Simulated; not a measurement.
How long does CCSD(T) take for C3H9BClFZn?

C3H9BClFZn has 16 atoms, and is taken here as neutral and with spin multiplicity 1. A run at the CCSD(T)/def2-TZVPP level (387 basis functions) finished in 21 s, on one NVIDIA H100 GPU and 4 threads of an AMD EPYC 7R13 (Zen 3). Every run below took under a minute.

Neighbour distances include: Zn–F 1.76 Å, Zn–C 1.92 Å, B–Cl 1.79 Å, B–C 1.55 Å. No bond of normal length joins C2H6BCl and CH3FZn, which come within 2.92 Å. The geometry need not be a minimum. Single points, computed with an electronic-structure code.

Method     Basis                       Energy (hartree)  Correlation energy (hartree)  HOMO–LUMO gap (eV)  Wall time  Hardware                                            Notes
LDA        def2-TZVPP (387 functions)  −2477.78304       –                             –                   4.3 s      1 × NVIDIA H100 + 4 threads, AMD EPYC 7R13 (Zen 3)
PBE-D4     def2-TZVPP (387 functions)  −2483.47702       –                             –                   7.5 s      1 × NVIDIA H100 + 4 threads, AMD EPYC 7R13 (Zen 3)
B97M-V     def2-TZVPP (387 functions)  −2483.74253       –                             –                   8.5 s      1 × NVIDIA H100 + 4 threads, AMD EPYC 7R13 (Zen 3)
r²SCAN-D4  def2-TZVPP (387 functions)  −2484.06109       –                             –                   7.0 s      1 × NVIDIA H100 + 4 threads, AMD EPYC 7R13 (Zen 3)
HF         STO-3G (61 functions)       −2451.73741       –                             –                   0.65 s     4 threads, AMD EPYC 7R13 (Zen 3)
B3LYP-D4   def2-TZVPP (387 functions)  −2484.33529       –                             –                   5.5 s      1 × NVIDIA H100 + 4 threads, AMD EPYC 7R13 (Zen 3)
PBE0-D4    def2-TZVPP (387 functions)  −2483.56026       –                             7.19                7.0 s      1 × NVIDIA H100 + 4 threads, AMD EPYC 7R13 (Zen 3)
ωB97M-V    def2-TZVPP (387 functions)  −2484.00103       –                             –                   6.0 s      1 × NVIDIA H100 + 4 threads, AMD EPYC 7R13 (Zen 3)
B2PLYP     def2-TZVPP (387 functions)  −2483.62733       –                             –                   4.7 s      1 × NVIDIA H100 + 4 threads, AMD EPYC 7R13 (Zen 3)  19 frozen orbitals
MP2        def2-QZVPP (725 functions)  −2482.25551       −1.71968                      –                   9.0 s      1 × NVIDIA H100 + 4 threads, AMD EPYC 7R13 (Zen 3)  19 frozen orbitals
RPA@PBE    def2-TZVPP (387 functions)  −2482.79959       −2.43480                      –                   7.0 s      1 × NVIDIA H100 + 4 threads, AMD EPYC 7R13 (Zen 3)  19 frozen orbitals
CCSD(T)    def2-TZVPP (387 functions)  −2482.13780       −1.66902                      –                   21 s       1 × NVIDIA H100 + 4 threads, AMD EPYC 7R13 (Zen 3)  19 frozen orbitals

No ratio to PBE-D4/def2-TZVPP is drawn for the higher levels, because of different settings or a GPU on a shared host.

The CCSD(T)/def2-TZVPP run was launched with:
    dft run in.yaml --threads 4 --pin off --events-out ev --progress --plain --max-ram 66560MiB --backend cuda --devices 0, --max-vram 37GiB

Each time is the wall time of a single run on a host shared with other jobs, which makes it rough. Other jobs may have used the GPU too. The times of the program are those of a development build of December 2026. Unless noted, its times include a search for a lower state from other starts. Results belong to these settings; their convergence is not shown here.
